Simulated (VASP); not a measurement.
# What PBE and HSE06 cost for RaIr3

The system is a crystal of composition RaIr3. A run at the HSE06 level (4 atoms, 6×6×6 k mesh) took 38 min in VASP, with 4 MPI ranks on an Intel Xeon 6975P-C (Granite Rapids).

Cell: 4 atoms, space group Pm-3m, edges of 4.542 Å, angles of 90°, 23.43 Å³ per atom. Single points, run with VASP 6.6.1. Settings: no spin polarisation.
- PBE (plane waves to 500 eV with PAW (Ir, Ra_sv); 8×8×8 mesh): 57 s with 1 MPI rank on an AMD EPYC (Zen 5); no gap, pressure −14.3 GPa
- r²SCAN (plane waves to 550 eV with PAW (Ir, Ra_sv); 8×8×8 mesh): 4.0 min with 1 MPI rank on an AMD EPYC (Zen 5); no gap, pressure −15.6 GPa
- HSE06 (plane waves to 400 eV with PAW (Ir, Ra_sv); 6×6×6 mesh): 38 min with 4 MPI ranks on an Intel Xeon 6975P-C (Granite Rapids); no gap, pressure −17.6 GPa

No ratio to PBE is drawn for r²SCAN or HSE06, since the runs differ in hardware or settings. The times of r²SCAN and HSE06 include a first step with PBE, which took 52 s and 6.7 s.

Each step of the HSE06 run was launched with `mpirun -np 4 vasp_std > vasp.out`.

Times are wall-clock times, each measured once on a host shared with other jobs, which makes it rough. The results hold for the settings shown, and need not be converged.
